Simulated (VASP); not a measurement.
SiO3: results and run times by method

The system is a crystal of composition SiO3. A run at the r²SCAN level (4 atoms, 10×10×10 k mesh) needed 5.2 min in VASP, with 1 MPI rank on an Intel Xeon. Every run below took under ten minutes.

Cell: 4 atoms, space group Pm-3m, edges of 3.478 Å, angles of 90°, 10.52 Å³ per atom. Single points with populations, computed with VASP 6.6.1. Settings: a 10×10×10 k mesh; spin-polarised. Each run used 1 MPI rank on an Intel Xeon.

Method  Basis                Gap (eV)  Pressure (GPa)  Net moment (μB)  Wall time  Notes
PBE     PAW (O, Si), 600 eV  none      −0.2            1.46             60 s       also fields on a grid
r²SCAN  PAW (O, Si), 660 eV  none      −4.8            2.00             5.2 min

No ratio is drawn from the two times, since the runs differ in settings. The time of r²SCAN includes a first step with PBE, which took 91 s.

Each step of the r²SCAN run was launched with:
    mpirun -np 1 vasp_std > vasp.out

Times are wall-clock times, each measured once on a host shared with other jobs, which makes it rough. The results hold for the settings shown, and need not be converged.
